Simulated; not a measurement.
VAl14N16: results and run times by method

The system is a supercell of composition VAl14N16. A run at the r²SCAN level (31 atoms, 1×1×1 shifted k mesh) finished in 8.8 s, on 8 threads of an Arm Neoverse V2. Every run below took under ten seconds.

Cell: 31 atoms, edges of 6.260, 6.260 and 10.035 Å, angles of 90°, 90° and 120°, 10.98 Å³ per atom. Single points with forces, computed with an electronic-structure code. Settings: a 1×1×1 shifted k mesh; spin-polarised; total moment held. Hardware for each run: 8 threads of an Arm Neoverse V2.

Method  Basis                         Gap (eV)  Largest force (eV/Å)  Net moment (μB)  Wall time
LDA     PAW (an earlier set), 420 eV  0.55      0.518                 1.00             3.5 s
PBE     PAW (an earlier set), 550 eV  0.72      0.012                 1.00             4.6 s
r²SCAN  PAW (an earlier set), 500 eV  0.89      0.362                 1.00             8.8 s

No ratio to PBE is drawn for r²SCAN, since the runs differ in settings.

The r²SCAN run was launched with:
    dft run input.yaml --threads 8 --pin off --max-ram 19783MiB --backend cpu --events-out ev --progress --plain --runs-dir out

Each time is the wall time of a single run on a shared host, where other jobs can slow it. The times of the program are those of a development build of December 2026. With spin, its times can include a search for a lower state. Gaps lie between the cell's highest filled and lowest empty level on the k mesh. The 1×1×1 mesh is coarse, and a denser one would cost more. Some runs may not have reached the lowest state. The results hold for the settings shown, and need not be converged.
